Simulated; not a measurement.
# GeSiH2ClF: results and run times by method

GeSiH2ClF (SMILES [F][GeH][SiH+]Cl) has 6 atoms, and is taken here with a charge of +1 and with spin multiplicity 2. A run at the r²SCAN-D4/def2-SVP level (92 basis functions) needed 1.7 s, on 2 threads of an Intel Xeon 6975P-C (Granite Rapids). Every run below took under ten seconds.

Neighbour distances include: Ge–Si 2.74 Å, Ge–F 1.80 Å, Si–Cl 1.95 Å, Ge–H 1.67 Å. Single points, computed with an electronic-structure code. Settings: unrestricted. Hardware for each run: 2 threads of an Intel Xeon 6975P-C (Granite Rapids).

| Method | Basis | Energy (hartree) | Wall time | Notes |
| --- | --- | --- | --- | --- |
| r²SCAN-D4 | def2-SVP (92 functions) | −2926.75376 | 1.7 s | no search from other starts |
| HF | STO-3G (43 functions) | −2890.87423 | 0.36 s |  |

No cost ratio is given, since the runs differ in settings.

The r²SCAN-D4/def2-SVP run was launched with `dft run input.yaml --threads 2 --pin off --max-ram 4350MiB --events-out events.jsonl --progress --plain --runs-dir runs`.

Times are wall-clock times, each measured once on a host shared with other jobs, which makes it rough. The times of the program are those of a development build of December 2026. Unless noted, its times include a search for a lower state from other starts. Results belong to these settings; their convergence is not shown here.
